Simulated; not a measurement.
# What PBE and HSE06 cost for Si72CN95

The system is a supercell of composition Si72CN95. A run at the HSE06 level (168 atoms, 1×1×1 shifted k mesh) needed 3.4 min, on one NVIDIA GB300 GPU and 8 threads of an Arm Neoverse V2.

Cell: 168 atoms, edges of 15.249, 15.249 and 8.731 Å, angles of 90°, 90° and 120°, 10.47 Å³ per atom. Single points with forces, populations and analysis of states, computed with an electronic-structure code. Settings: a 1×1×1 shifted k mesh; spin-polarised; symmetry off.

| Method | Basis | Gap (eV) | Largest force (eV/Å) | Net moment (μB) | Wall time | Hardware |
| --- | --- | --- | --- | --- | --- | --- |
| LDA | PAW, 420 eV | 0.82 | 0.046 | 1.00 | 26 s | 1 × NVIDIA H100 + 4 threads, AMD EPYC 7R13 (Zen 3) |
| PBE | PAW, 420 eV | 1.19 | 0.037 | 1.00 | 27 s | 1 × NVIDIA H100 + 4 threads, AMD EPYC 7R13 (Zen 3) |
| r²SCAN | PAW, 500 eV | 1.95 | 0.234 | 1.00 | 34 s | 1 × NVIDIA H100 + 4 threads, AMD EPYC 7R13 (Zen 3) |
| HSE06 | PAW, 420 eV | 2.77 | 0.317 | 1.00 | 3.4 min | 1 × NVIDIA GB300 + 8 threads, Arm Neoverse V2 |
| PBE0 | PAW, 420 eV | 3.56 | 0.325 | 1.00 | 4.2 min | 1 × NVIDIA H100 + 4 threads, AMD EPYC 7R13 (Zen 3) |

No ratio to PBE is drawn for r²SCAN, HSE06 or PBE0, because of different hardware or settings or searches for a lower state. From PBE to HSE06 the gap goes from 1.19 to 2.77 eV.

The HSE06 run was launched with `dft run in.yaml --threads 8 --pin off --max-ram 118750MiB --runs-dir r --events-out ev --progress --plain --backend cuda --devices 0,`.

Each time is the wall time of a single run on a shared host, where other jobs can slow it. Other jobs may have used the GPU too. The times of the program are those of a development build of December 2026. With spin, its times can include a search for a lower state. Gaps lie between the cell's highest filled and lowest empty level on the k mesh. The 1×1×1 mesh is coarse, and a denser one would cost more. Results belong to these settings; their convergence is not shown here.
